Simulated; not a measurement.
# What PBEsol and r²SCAN cost for TlInTe2

The system is a crystal of composition TlInTe2. A relaxation of cell and atoms at the r²SCAN+rVV10 level (8 atoms, 6×6×2 k mesh) finished in 52 s, on 4 threads of an Arm Neoverse V2. Every run below took under a minute.

Starting cell: 8 atoms, space group P6_3/mmc, edges of 4.288, 4.288 and 15.663 Å, angles of 90°, 90° and 120°, 31.18 Å³ per atom. Relaxation of cell and atoms, computed with an electronic-structure code. Further output: fields on a grid. Settings: plane waves to 500 eV with PAW; a 6×6×2 k mesh; no spin polarisation. r²SCAN+rVV10 took 52 s on 4 threads of an Arm Neoverse V2. Result: relaxed volume 31.97 Å³/atom, no gap.

Starting cell: 8 atoms, space group P6_3/mmc, edges of 4.334, 4.334 and 16.801 Å, angles of 90°, 90° and 120°, 34.17 Å³ per atom. Relaxation of cell and atoms, computed with an electronic-structure code. Further output: fields on a grid. Settings: plane waves to 420 eV with PAW; a 6×6×2 k mesh; no spin polarisation. PBEsol took 21 s on 4 threads of an Arm Neoverse V2. Result: relaxed volume 31.18 Å³/atom, no gap.

The r²SCAN+rVV10 run was launched with `dft run input.yaml --threads 4 --pin off --max-ram 4608MiB --backend cpu --events-out ev --progress --plain --runs-dir out`.

Times are wall-clock times, each measured once on a host shared with other jobs, which makes it rough. The program was a development build of December 2026, and later builds may differ in speed. The results hold for the settings shown, and need not be converged.
